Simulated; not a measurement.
# What PBEsol and r²SCAN cost for TaSiN

The system is a crystal of composition TaSiN. A relaxation of cell and atoms at the r²SCAN level (6 atoms, 12×12×6 k mesh) needed 54 s, on 1 thread of an Intel Xeon 6975P-C (Granite Rapids). Every run below took under five minutes.

Starting cell: 6 atoms, space group P4/nmm, edges of 3.184, 3.184 and 7.039 Å, angles of 90°, 11.89 Å³ per atom. Relaxation of cell and atoms, run with an electronic-structure code. Settings: plane waves to 500 eV with PAW; a 12×12×6 k mesh; no spin polarisation. r²SCAN took 54 s on 1 thread of an Intel Xeon 6975P-C (Granite Rapids). Result: relaxed volume 11.90 Å³/atom, no gap.

Starting cell: 6 atoms, space group P4/nmm, edges of 3.173, 3.173 and 7.012 Å, angles of 90°, 11.76 Å³ per atom. Relaxation of cell and atoms, run with an electronic-structure code. Settings: plane waves to 420 eV with PAW; a 12×12×6 k mesh; no spin polarisation. PBEsol took 71 s on 1 thread of an Arm Neoverse V1. Result: relaxed volume 11.76 Å³/atom, no gap.

The r²SCAN run was launched with `dft run input.yaml --threads 1 --pin off --max-ram 2560MiB --backend cpu --events-out ev --progress --plain --runs-dir out`.

Times are wall-clock times, each measured once on a shared host, where other jobs can slow it. The times of the program are those of a development build of December 2026. The results hold for the settings shown, and need not be converged.
